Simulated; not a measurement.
# MnAl2B3 at 2 levels of theory: results, times and hardware

The system is a crystal of composition MnAl2B3. A run at the r²SCAN level (12 atoms, 12×12×2 k mesh) finished in 3.1 min, on 1 thread of an Intel Xeon 6975P-C (Granite Rapids). Every run below took under five minutes.

Cell: 12 atoms, space group P-3m1, edges of 2.987, 2.987 and 15.972 Å, angles of 90°, 90° and 120°, 10.28 Å³ per atom. Single points with forces, stress and populations, run with an electronic-structure code. Settings: a 12×12×2 k mesh; spin-polarised. Hardware for each run: 1 thread of an Intel Xeon 6975P-C (Granite Rapids).
- PBE (plane waves to 420 eV with PAW): 30 s; no gap, pressure 0.0 GPa, largest force 0.015 eV/Å
- r²SCAN (plane waves to 500 eV with PAW; also bands on a path and DOS): 3.1 min; no gap, pressure 0.9 GPa, largest force 0.539 eV/Å

No cost ratio is given, since the runs differ in settings.

The r²SCAN run was launched with `dft run input.yaml --threads 1 --pin off --max-ram 2560MiB --backend cpu --events-out ev --progress --plain --runs-dir out`.

Times are wall-clock times, each measured once on a shared host, where other jobs can slow it. The program was a development build of December 2026, and later builds may differ in speed. With spin, its times can include a search for a lower state. Some runs may not have reached the lowest state. The results hold for the settings shown, and need not be converged.
